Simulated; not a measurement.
# KNa3Mg4F12: results and run times by method

The system is a crystal of composition KNa3Mg4F12. A run at the r²SCAN level (20 atoms, 4×3×4 k mesh) took 74 s, on 1 thread of an Intel Xeon Platinum 8488C (Sapphire Rapids). Every run below took under five minutes.

Cell: 20 atoms, space group Pm, edges of 5.546, 7.895 and 5.611 Å, angles of 90°, 90.2° and 90°, 12.29 Å³ per atom. Single points with forces, stress, populations and field gradients, computed with an electronic-structure code. Settings: a 4×3×4 k mesh; no spin polarisation. Each one ran with 1 thread of an Intel Xeon Platinum 8488C (Sapphire Rapids).

| Method | Basis | Gap (eV) | Pressure (GPa) | Largest force (eV/Å) | Wall time |
| --- | --- | --- | --- | --- | --- |
| PBE | PAW, 420 eV | 6.58 | 0.0 | 0.135 | 37 s |
| r²SCAN | PAW, 500 eV | 7.46 | −3.9 | 0.135 | 74 s |

No ratio is drawn from the two times, since the runs differ in settings.

The r²SCAN run was launched with `dft run input.yaml --threads 1 --pin off --max-ram 2560MiB --backend cpu --events-out ev --progress --plain --runs-dir out`.

Times are wall-clock times, each measured once on a shared host, where other jobs can slow it. The program was a development build of December 2026, and later builds may differ in speed. Gaps are read on the k mesh, which can miss the band edges. The results hold for the settings shown, and need not be converged.
